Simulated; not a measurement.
SiNH2OF2: results and run times by method

SiNH2OF2 (SMILES F.O[N+]#[Si]F) has 7 atoms, and is taken here with a charge of +1 and with spin multiplicity 1. A run at the r²SCAN-D4/def2-SVP level (84 basis functions) took 2.1 s, on 1 thread of an Intel Xeon Platinum 8259CL (Cascade Lake).

Neighbour distances include: Si–F 1.55 Å, Si–N 1.61 Å, N–O 1.34 Å, F–H 0.95 Å. No bond of normal length joins SiNHOF and HF, which come within 2.26 Å. Single points, run with an electronic-structure code. Each one ran with 1 thread of an Intel Xeon Platinum 8259CL (Cascade Lake).

Method     Basis                    Energy (hartree)  HOMO–LUMO gap (eV)  Wall time  Notes
r²SCAN-D4  def2-SVP (84 functions)  −619.44074        2.27                2.1 s      no search from other starts
HF         STO-3G (31 functions)    −610.06565        –                   0.46 s

No ratio is drawn from the two times, since the runs differ in settings.

The r²SCAN-D4/def2-SVP run was launched with:
    dft run input.yaml --threads 1 --pin off --max-ram 2610MiB --events-out events.jsonl --progress --plain --runs-dir runs

Each time is the wall time of a single run on a host shared with other jobs, which makes it rough. The program was a development build of December 2026, and later builds may differ in speed. Unless noted, its times include a search for a lower state from other starts. The results hold for the settings shown, and need not be converged.
